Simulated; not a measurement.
# Timings for Ru36Si: LDA, r²SCAN and more

The system is a supercell of composition Ru36Si. A run at the r²SCAN level (37 atoms, 2×2×2 k mesh) finished in 7.5 s, on one NVIDIA H100 GPU and 2 threads of an AMD EPYC 7R13 (Zen 3). Every run below took under a minute.

Cell: 37 atoms, edges of 8.168, 8.168 and 8.574 Å, angles of 90°, 90° and 120°, 13.39 Å³ per atom. Single points with forces, run with an electronic-structure code. Settings: a 2×2×2 k mesh; no spin polarisation. Each run used one NVIDIA H100 GPU and 2 threads of an AMD EPYC 7R13 (Zen 3).
- LDA (plane waves to 420 eV with PAW (an earlier set)): 12 s; no gap, largest force 0.205 eV/Å
- PBEsol (plane waves to 420 eV with PAW (an earlier set)): 6.1 s; no gap, largest force 0.183 eV/Å
- r²SCAN (plane waves to 500 eV with PAW (an earlier set)): 7.5 s; no gap, largest force 0.087 eV/Å

No ratio to LDA is drawn for r²SCAN, since the runs differ in settings.

Each time is the wall time of a single run on a shared host, where other jobs can slow it. Other jobs may have used the GPU too. The times of the program are those of a development build of December 2026. The results hold for the settings shown, and need not be converged.
